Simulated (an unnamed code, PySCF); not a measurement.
# C5H4FNSe: results and run times by method

C5H4FNSe (SMILES C=Cc1cc(F)[se]n1) has 12 atoms, and is taken here as neutral and with spin multiplicity 1.

Neighbour distances include: N–Se 1.77 Å, C–Se 1.86 Å, C–F 1.33 Å, C–N 1.31 Å. Single points, computed with the unnamed code. Each run used 4 threads of an Arm Neoverse V1.

| Method | Basis | Energy (hartree) | Wall time | Notes |
| --- | --- | --- | --- | --- |
| r²SCAN-D4 | def2-SVP (150 functions) | −2748.28849 | 2.5 s | no search from other starts |
| HF | STO-3G (57 functions) | −2714.60840 | 0.30 s |  |

No cost ratio is given, since the runs differ in settings.

Neighbour distances include: N–Se 1.77 Å, C–Se 1.86 Å, C–F 1.33 Å, C–N 1.31 Å. TDDFT calculation with polarisability and fields on a grid, run with PySCF 2.14.0 (with in-house routines). Settings: def2-SVPD (216 functions); density fitting; PBE0 (6 singlets and 2 triplets). Result: lowest singlet excitation 4.65 eV, HOMO–LUMO gap 5.19 eV.

The r²SCAN-D4/def2-SVP run was launched with `dft run input.yaml --threads 4 --pin off --max-ram 7830MiB --events-out events.jsonl --progress --plain --runs-dir runs`.

Each time is the wall time of a single run on a shared host, where other jobs can slow it. The times of the unnamed code are those of a development build of December 2026. Unless noted, its times include a search for a lower state from other starts. The results hold for the settings shown, and need not be converged.
